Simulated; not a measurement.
# What r²SCAN and CCSD(T) cost for C3H5GeNS

C3H5GeNS (SMILES [GeH3][c]1cncs1) has 11 atoms, and is taken here as neutral and with spin multiplicity 1. A run at the CCSD(T)/def2-SVP level (131 basis functions) finished in 70 s, on 2 threads of an AMD EPYC (Zen 3). Every run below took under five minutes.

Neighbour distances include: Ge–C 1.94 Å, C–S 1.72 to 1.73 Å, C–N 1.30 to 1.36 Å, C–C 1.38 Å. Single points, run with an electronic-structure code. Hardware for each run: 2 threads of an AMD EPYC (Zen 3).

| Method | Basis | Energy (hartree) | Correlation energy (hartree) | Wall time | Notes |
| --- | --- | --- | --- | --- | --- |
| MP2 | def2-TZVPP (284 functions) | −2645.02094 | −1.10977 | 35 s | 18 frozen orbitals |
| CCSD(T) | def2-SVP (131 functions) | −2644.30409 | −0.99057 | 70 s | 18 frozen orbitals |

No ratio is drawn from the two times, since the runs differ in settings.

Another geometry was used too. Neighbour distances include: Ge–C 1.93 Å, C–S 1.73 Å, C–N 1.28 to 1.35 Å, C–C 1.37 Å. Single point, run with an electronic-structure code. Settings: def2-SVP (131 functions); no search from other starts. r²SCAN-D4 took 6.3 s on 2 threads of an AMD EPYC (Zen 3). Result: energy −2646.61357 hartree, HOMO–LUMO gap 4.80 eV.

The CCSD(T)/def2-SVP run was launched with `dft run input.yaml --threads 2 --pin off --max-ram 5220MiB --events-out events.jsonl --progress --plain --runs-dir runs`.

Each time is the wall time of a single run on a host shared with other jobs, which makes it rough. The program was a development build of December 2026, and later builds may differ in speed. Unless noted, its times include a search for a lower state from other starts. Results belong to these settings; their convergence is not shown here.
